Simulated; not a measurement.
What PBE and r²SCAN cost for BaRu2P2

The system is a crystal of composition BaRu2P2. A relaxation of cell and atoms at the r²SCAN level (5 atoms, 14×14×14 k mesh) needed 5.5 min, on 1 thread of an Arm Neoverse V2. Every run below took under ten minutes.

Starting cell: 5 atoms, space group I4/mmm, edges of 6.746 Å, angles of 145.1°, 145.1° and 50.2°, 20.04 Å³ per atom. Relaxations of cell and atoms, computed with an electronic-structure code. Settings: a 14×14×14 k mesh; no spin polarisation.

Method  Basis        Relaxed volume (Å³/atom)  Gap (eV)  Wall time  Hardware
PBE     PAW, 420 eV  20.08                     none      6.6 min    1 thread, Intel Xeon at 2.5 GHz (Skylake/Cascade Lake)
r²SCAN  PAW, 500 eV  19.92                     none      5.5 min    1 thread, Arm Neoverse V2

No ratio is drawn from the two times, since the runs differ in hardware and settings.

The r²SCAN run was launched with:
    dft run input.yaml --threads 1 --pin off --max-ram 2560MiB --backend cpu --events-out ev --progress --plain --runs-dir out

Each time is the wall time of a single run on a host shared with other jobs, which makes it rough. The program was a development build of December 2026, and later builds may differ in speed. Results belong to these settings; their convergence is not shown here.
